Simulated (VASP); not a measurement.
# The cost of calculations on NpTe2

The system is a periodic cell of composition NpTe2. A run at the r²SCAN level (6 atoms, 6×6×4 k mesh) finished in 63 min in VASP, with 4 MPI ranks on an AMD EPYC 7R13 (Zen 3).

Cell: 6 atoms, edges of 4.541, 4.586 and 9.168 Å, angles of 90°, 31.83 Å³ per atom. Single point with forces, stress and populations, run with VASP 6.6.1. Settings: plane waves to 800 eV with PAW (Np, Te); a 6×6×4 k mesh; spin-polarised. r²SCAN took 63 min with 4 MPI ranks on an AMD EPYC 7R13 (Zen 3). Result: no gap, pressure −2.4 GPa, largest force 0.051 eV/Å, net moment 8.02 μB.

The time of r²SCAN includes a first step with PBE, which took 18 min. A busy host probably lengthened the run of r²SCAN.

Another cell: 6 atoms, edges of 4.513, 4.541 and 9.135 Å, angles of 90°, 31.20 Å³ per atom. Single point with forces, stress and populations, run with VASP 6.6.1. Settings: plane waves to 500 eV with PAW (Np, Te); a 4×4×4 k mesh; spin-polarised. PBE took 13 min with 1 MPI rank on an Intel Xeon Platinum 8375C (Ice Lake). Result: no gap, pressure −2.9 GPa, largest force 0.075 eV/Å, net moment 8.00 μB.

Each step of the r²SCAN run was launched with `mpirun -np 4 vasp_std > vasp.out`.

Times are wall-clock times, each measured once on a host shared with other jobs, which makes it rough. Some runs may not have reached the lowest state. The results hold for the settings shown, and need not be converged.
